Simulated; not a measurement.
# The cost of calculations on Ga11Al5As16

The system is a periodic cell of composition Ga11Al5As16. A run at the HSE06 level (64 atoms, 1×1×1 k mesh) needed 32 s, on one NVIDIA GB300 GPU and 32 threads of an Arm Neoverse V2.

Cell: 64 atoms, space group P1, edges of 11.329 Å, angles of 90°, 22.72 Å³ per atom. Single points with forces, populations and analysis of states, computed with an electronic-structure code. Settings: a 1×1×1 k mesh; no spin polarisation. Each one ran with one NVIDIA GB300 GPU and 32 threads of an Arm Neoverse V2.
- PBE (plane waves to 420 eV with PAW): 3.4 s; gap 0.87 eV, largest force 0.115 eV/Å
- r²SCAN (plane waves to 500 eV with PAW): 5.8 s; gap 1.36 eV, largest force 0.062 eV/Å
- HSE06 (plane waves to 420 eV with PAW): 32 s; gap 1.79 eV, largest force 0.079 eV/Å

No ratio to PBE is drawn for r²SCAN or HSE06, because of different settings or a GPU on a shared host. The gap is 0.92 eV wider with HSE06 than with PBE.

The HSE06 run was launched with `dft run in.yaml --threads 32 --pin off --max-ram 171000MiB --runs-dir r --events-out ev --progress --plain --backend cuda --devices 0,`.

Times are wall-clock times, each measured once on a shared host, where other jobs can slow it. Other jobs may have used the GPU too. The times of the program are those of a development build of December 2026. Gaps are read on the k mesh, which can miss the band edges. The results hold for the settings shown, and need not be converged.
